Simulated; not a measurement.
CrF3: results and run times by method

CrF3 has 4 atoms, and is taken here as neutral and with spin multiplicity 6, which need not be its ground state. A run at the CCSD(T)/def2-TZVP level (138 basis functions) took 1.9 min, on 4 threads of an Arm Neoverse V2, building on an earlier run. Every run below took under five minutes.

Neighbour distances: Cr–F 1.79 to 1.96 Å. Single points, run with an electronic-structure code. Settings: def2-TZVP (138 functions); unrestricted; no search from other starts; started from an earlier run. Each one ran with 4 threads of an Arm Neoverse V2.

Method      Energy (hartree)  Correlation energy (hartree)  Wall time  Notes
PBE-D4      −1343.64111       –                             1.4 s
r²SCAN-D4   −1344.00641       –                             3.5 s
HF          −1341.79225       –                             2.2 s
PBE0-D4     −1343.64255       –                             2.9 s
r²SCAN0-D4  −1343.92648       –                             8.5 s
ωB97M-V     −1343.99241       –                             18 s
B2PLYP      −1343.78016       –                             4.3 s      8 frozen orbitals
RPA@PBE     −1343.37271       −1.70824                      2.5 s      8 frozen orbitals
CCSD(T)     −1342.91949       −1.12724                      1.9 min    8 frozen orbitals

No ratio to PBE-D4 is drawn for the higher levels, because of different settings or a start from an earlier run. The T1 diagnostic reaches 0.048, so coupled cluster is less dependable here than usual.

The CCSD(T) run was launched with:
    dft run in.yaml --threads 4 --pin off --events-out ev --progress --plain --max-ram 3916MiB

Each time is the wall time of a single run on a host shared with other jobs, which makes it rough. The program was a development build of December 2026, and later builds may differ in speed. The results hold for the settings shown, and need not be converged.
